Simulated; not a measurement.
# How long does CCSD(T) take for C5H12N?

C5H12N (SMILES CC=[N+](C)CC) has 18 atoms, and is taken here with a charge of +1 and with spin multiplicity 1. A run at the CCSD(T)/def2-SVP level (144 basis functions) took 46 s, on 2 threads of an Intel Xeon at 2.7 GHz.

Neighbour distances: C–N 1.30 to 1.49 Å, C–C 1.47 to 1.52 Å, C–H 1.10 to 1.11 Å. Single points, run with an electronic-structure code. Hardware for each run: 2 threads of an Intel Xeon at 2.7 GHz.
- MP2 (def2-TZVPP, 354 functions; 6 frozen orbitals): 22 s; energy −251.70398 hartree, correlation energy −1.05780 hartree
- CCSD(T) (def2-SVP, 144 functions; 6 frozen orbitals): 46 s; energy −251.34877 hartree, correlation energy −0.97604 hartree

No cost ratio is given, since the runs differ in settings.

Another geometry was used too. Neighbour distances: C–N 1.28 to 1.45 Å, C–C 1.46 to 1.53 Å, C–H 1.09 Å. Single point, computed with an electronic-structure code. Settings: def2-SVP (144 functions); no search from other starts. r²SCAN-D4 took 2.2 s on 2 threads of an Intel Xeon at 2.7 GHz. Result: energy −251.91957 hartree.

The CCSD(T)/def2-SVP run was launched with `dft run input.yaml --threads 2 --pin off --max-ram 5220MiB --events-out events.jsonl --progress --plain --runs-dir runs`.

Each time is the wall time of a single run on a shared host, where other jobs can slow it. The times of the program are those of a development build of December 2026. Unless noted, its times include a search for a lower state from other starts. Results belong to these settings; their convergence is not shown here.
